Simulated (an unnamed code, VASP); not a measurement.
# LaTeCl: PBEsol and r²SCAN

The system is a crystal of composition LaTeCl. A relaxation of cell and atoms at the r²SCAN+rVV10 level (6 atoms, 6×4×4 k mesh) finished in 2.4 min in the unnamed code, on 2 threads of an AMD EPYC 7R13 (Zen 3).

Starting cell: 6 atoms, space group Pmmn, edges of 4.444, 6.250 and 8.114 Å, angles of 90°, 37.56 Å³ per atom. Relaxation of cell and atoms, computed with the unnamed code. Settings: plane waves to 500 eV with PAW; a 6×4×4 k mesh; no spin polarisation. r²SCAN+rVV10 took 2.4 min on 2 threads of an AMD EPYC 7R13 (Zen 3). Result: relaxed volume 37.18 Å³/atom, gap 2.24 eV.

A busy host probably lengthened the run of r²SCAN+rVV10.

The cell is the same as at the start above. Single point with forces and stress, computed with VASP 6.6.1. Settings: plane waves to 500 eV with PAW (Cl, La, Te); a 6×6×2 k mesh; no spin polarisation. PBEsol result: gap 1.89 eV, pressure 0.0 GPa, largest force 0.005 eV/Å.

The r²SCAN+rVV10 run was launched with `dft run input.yaml --threads 2 --pin off --max-ram 20275MiB --backend cpu --events-out ev --progress --plain --runs-dir out`.

Each time is the wall time of a single run on a host shared with other jobs, which makes it rough. The times of the unnamed code are those of a development build of December 2026. Gaps are read on the k mesh, which can miss the band edges. Results belong to these settings; their convergence is not shown here.
